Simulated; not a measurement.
Timings for InAs3: PBEsol and r²SCAN

The system is a crystal of composition InAs3. A relaxation of cell and atoms at the r²SCAN level (8 atoms, 6×6×6 k mesh) finished in 5.4 min, on 2 threads of an AMD EPYC (Zen 3).

Starting cell: 8 atoms, space group R-3m, edges of 5.757 Å, angles of 86.1°, 23.70 Å³ per atom. Relaxation of cell and atoms, run with an electronic-structure code. Settings: plane waves to 500 eV with PAW; a 6×6×6 k mesh; no spin polarisation. r²SCAN took 5.4 min on 2 threads of an AMD EPYC (Zen 3). Result: relaxed volume 23.53 Å³/atom, no gap.

Starting cell: 8 atoms, space group R-3m, edges of 5.672 Å, angles of 87.2°, 22.73 Å³ per atom. Relaxation of cell and atoms, run with an electronic-structure code. Settings: plane waves to 420 eV with PAW; a 6×6×6 k mesh; no spin polarisation. PBEsol took 36 s on 2 threads of an Intel Xeon 6975P-C (Granite Rapids). Result: relaxed volume 22.58 Å³/atom, no gap.

The r²SCAN run was launched with:
    dft run input.yaml --threads 2 --pin off --max-ram 5120MiB --backend cpu --events-out ev --progress --plain --runs-dir out

Times are wall-clock times, each measured once on a host shared with other jobs, which makes it rough. The times of the program are those of a development build of December 2026. The results hold for the settings shown, and need not be converged.
